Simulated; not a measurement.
What PBE and r²SCAN cost for LiVCuO4

The system is a crystal of composition LiVCuO4. A run at the r²SCAN+U level (14 atoms, 5×5×5 k mesh) finished in 13 s, on 4 threads of an Intel Xeon Platinum 8488C (Sapphire Rapids). Every run below took under five minutes.

Cell: 14 atoms, space group Imma, edges of 5.969 Å, angles of 123.4°, 121.8° and 85.6°, 10.29 Å³ per atom. Single points with forces and stress, run with an electronic-structure code.

Method    Basis                         k mesh  Gap (eV)  Pressure (GPa)  Largest force (eV/Å)  Net moment (μB)  Wall time  Hardware                                                Notes
PBE+U     PAW, 420 eV                   4×4×4   1.19      4.2             0.273                 2.00             2.9 s      8 threads, AMD EPYC 9R45 (Zen 5)                        U = 3.25 eV on V, 4 eV on Cu; spin-polarised; also populations
PBEsol    PAW, 420 eV                   6×6×6   0.21      −2.7            0.106                 2.00             24 s       4 threads, AMD EPYC 9R14 (Zen 4)                        spin-polarised; also populations and field gradients
r²SCAN+U  PAW (an earlier set), 500 eV  5×5×5   none      −2.1            0.332                 –                13 s       4 threads, Intel Xeon Platinum 8488C (Sapphire Rapids)  U = 1 eV on V; no spin polarisation

No ratio to PBE+U is drawn for r²SCAN+U, since the runs differ in hardware and settings.

Starting cell: 14 atoms, space group Imma, edges of 6.087 Å, angles of 124.4°, 123.3° and 83.5°, 10.65 Å³ per atom. Relaxation at fixed volume, computed with an electronic-structure code. Further output: populations. Settings: plane waves to 500 eV with PAW; a 6×6×6 k mesh; spin-polarised. r²SCAN took 4.5 min on 8 threads of an Arm Neoverse N1. Result: gap 1.12 eV, net moment 2.00 μB.

The r²SCAN+U run was launched with:
    dft run input.yaml --threads 4 --pin off --max-ram 10240MiB --backend cpu --events-out ev --progress --plain --runs-dir out

Times are wall-clock times, each measured once on a shared host, where other jobs can slow it. The program was a development build of December 2026, and later builds may differ in speed. With spin, its times can include a search for a lower state. Gaps are read on the k mesh, which can miss the band edges. Results belong to these settings; their convergence is not shown here.
